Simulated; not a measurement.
# The cost of calculations on BN3H7F

BN3H7F has 12 atoms, and is taken here as neutral and with spin multiplicity 1. A geometry optimisation at the r²SCAN/6-31G* level (89 basis functions) finished in 51 s, on 2 threads of an Arm Neoverse V1. Every run below took under a minute.

Neighbour distances at the start: B–N 1.42 to 1.51 Å, F–H 0.93 Å, N–H 1.01 Å. No bond of normal length joins BN3H6 and HF, which come within 2.24 Å. Geometry optimisation, run with an electronic-structure code. Settings: 6-31G* (89 functions). r²SCAN took 51 s on 2 threads of an Arm Neoverse V1. Result: energy −293.10894 hartree, dipole 3.91 D.

Neighbour distances at the start: B–N 1.43 to 1.51 Å, F–H 0.93 Å, N–H 1.02 Å. No bond of normal length joins BN3H6 and HF, which come within 2.24 Å. Geometry optimisation, run with an electronic-structure code. Settings: def2-SVP (105 functions). BLYP-D4 took 15 s on 2 threads of an Arm Neoverse V2. Result: energy −292.99233 hartree, dipole 2.74 D.

The r²SCAN/6-31G* run was launched with `dft run input.yaml --threads 2 --pin off --max-ram 3072MiB --backend cpu --events-out ev --progress --plain --runs-dir out`.

Each time is the wall time of a single run on a shared host, where other jobs can slow it. The times of the program are those of a development build of December 2026. Unless noted, its times include a search for a lower state from other starts. Results belong to these settings; their convergence is not shown here.
